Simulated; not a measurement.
# What PBE and HSE06 cost for CsGeCl3

The system is a crystal of composition CsGeCl3. A run at the HSE06 level (5 atoms, 4×4×4 k mesh) finished in 1.9 min, on 4 threads of an Arm Neoverse V1. Every run below took under five minutes.

Cell: 5 atoms, space group R3m, edges of 5.465 Å, angles of 89.8°, 32.64 Å³ per atom. Single points with forces and stress, run with an electronic-structure code. Settings: no spin polarisation.

| Method | Basis | k mesh | Gap (eV) | Pressure (GPa) | Largest force (eV/Å) | Wall time | Hardware | Notes |
| --- | --- | --- | --- | --- | --- | --- | --- | --- |
| PBE | PAW, 420 eV | 6×6×6 | 2.13 | 1.0 | 0.307 | 9.3 s | 4 threads, Arm Neoverse V1 | also bands on a path and fields on a grid |
| r²SCAN | PAW, 500 eV | 4×4×4 | 2.43 | 0.0 | 0.001 | 5.6 s | 2 threads, Arm Neoverse V2 |  |
| HSE06 | PAW, 420 eV | 4×4×4 | 2.88 | 0.4 | 0.019 | 1.9 min | 4 threads, Arm Neoverse V1 | also bands on a path |
| PBE0 | PAW, 420 eV | 4×4×4 | 3.56 | 0.4 | 0.022 | 1.9 min | 4 threads, Arm Neoverse V1 | also bands on a path |

No ratio to PBE is drawn for r²SCAN, HSE06 or PBE0, since the runs differ in hardware or settings.

Starting cell: 5 atoms, space group R3m, edges of 5.553 Å, angles of 88.9°, 34.22 Å³ per atom. Relaxations of cell and atoms, computed with an electronic-structure code. Settings: a 4×4×4 k mesh; no spin polarisation. Each run used 4 threads of an Arm Neoverse V1.

| Method | Basis | Relaxed volume (Å³/atom) | Gap (eV) | Wall time | Notes |
| --- | --- | --- | --- | --- | --- |
| PBEsol | PAW, 420 eV | 30.32 | 1.48 | 14 s | also fields on a grid |
| r²SCAN | PAW, 500 eV | 32.64 | 2.43 | 32 s |  |

No ratio is drawn from the two times, since the runs differ in settings.

The HSE06 run was launched with `dft run input.yaml --threads 4 --pin off --max-ram 5529MiB --backend cpu --events-out ev --progress --plain --runs-dir out`.

Times are wall-clock times, each measured once on a shared host, where other jobs can slow it. The times of the program are those of a development build of December 2026. Gaps are read on the k mesh, which can miss the band edges. Results belong to these settings; their convergence is not shown here.
